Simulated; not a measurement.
# The cost of calculations on GaO2

GaO2 has 3 atoms, and is taken here as neutral and with spin multiplicity 2. A run at the CCSDT(Q)/cc-pVDZ level (55 basis functions) needed 61 s, on 1 thread of an Arm Neoverse V2. Every run below took under five minutes.

Neighbour distances: Ga–O 1.86 Å, O–O 1.29 Å. Single points, computed with an electronic-structure code. Settings: unrestricted.

| Method | Basis | Energy (hartree) | Correlation energy (hartree) | Wall time | Hardware | Notes |
| --- | --- | --- | --- | --- | --- | --- |
| PBE | cc-pVDZ (55 functions) | −2074.73581 | – | 4.1 s | 1 thread, Arm Neoverse V2 |  |
| r²SCAN | cc-pVDZ (55 functions) | −2075.08176 | – | 7.0 s | 1 thread, Arm Neoverse V2 |  |
| HF | cc-pVDZ (55 functions) | −2072.84561 | – | 1.6 s | 1 thread, Arm Neoverse V2 |  |
| B3LYP | cc-pVDZ (55 functions) | −2075.21879 | – | 2.5 s | 1 thread, Arm Neoverse V2 |  |
| HSE06 | cc-pVDZ (55 functions) | −2074.74845 | – | 2.9 s | 1 thread, Arm Neoverse V2 |  |
| ωB97M-V | cc-pVDZ (55 functions) | −2075.02520 | – | 11 s | 1 thread, Arm Neoverse V2 |  |
| B2PLYP | cc-pVDZ (55 functions) | −2074.62708 | – | 3.4 s | 1 thread, Arm Neoverse V2 | 16 frozen orbitals |
| MP2 | cc-pVDZ (55 functions) | −2073.24099 | −0.39538 | 4.6 s | 1 thread, Arm Neoverse V2 | 11 frozen orbitals; also forces |
| RPA@PBE | cc-pVDZ (55 functions) | −2073.41321 | −0.63214 | 8.0 s | 1 thread, Arm Neoverse V2 | 16 frozen orbitals |
| CCSD(T) | cc-pVDZ (55 functions) | −2073.26126 | −0.41564 | 9.5 s | 1 thread, Arm Neoverse V2 | 16 frozen orbitals |
| CCSD(T) | cc-pVTZ (103 functions) | −2073.48873 | −0.52563 | 15 s | 1 × NVIDIA H100 + 2 threads, AMD EPYC 7R13 (Zen 3) | 16 frozen orbitals; also forces |
| CCSDT(Q) | cc-pVDZ (55 functions) | −2073.26431 | −0.41869 | 61 s | 1 thread, Arm Neoverse V2 | 16 frozen orbitals |

No ratio to PBE/cc-pVDZ is drawn for the higher levels, because of different hardware or settings or searches for a lower state. CCSDT(Q)/cc-pVDZ lies 3.05 millihartree below CCSD(T)/cc-pVDZ.

The CCSDT(Q)/cc-pVDZ run was launched with `dft run in.yaml --threads 1 --pin off --events-out ev --progress --plain --max-ram 2393MiB`.

Times are wall-clock times, each measured once on a host shared with other jobs, which makes it rough. Other jobs may have used the GPU too. The program was a development build of December 2026, and later builds may differ in speed. Unless noted, its times include a search for a lower state from other starts. The results hold for the settings shown, and need not be converged.
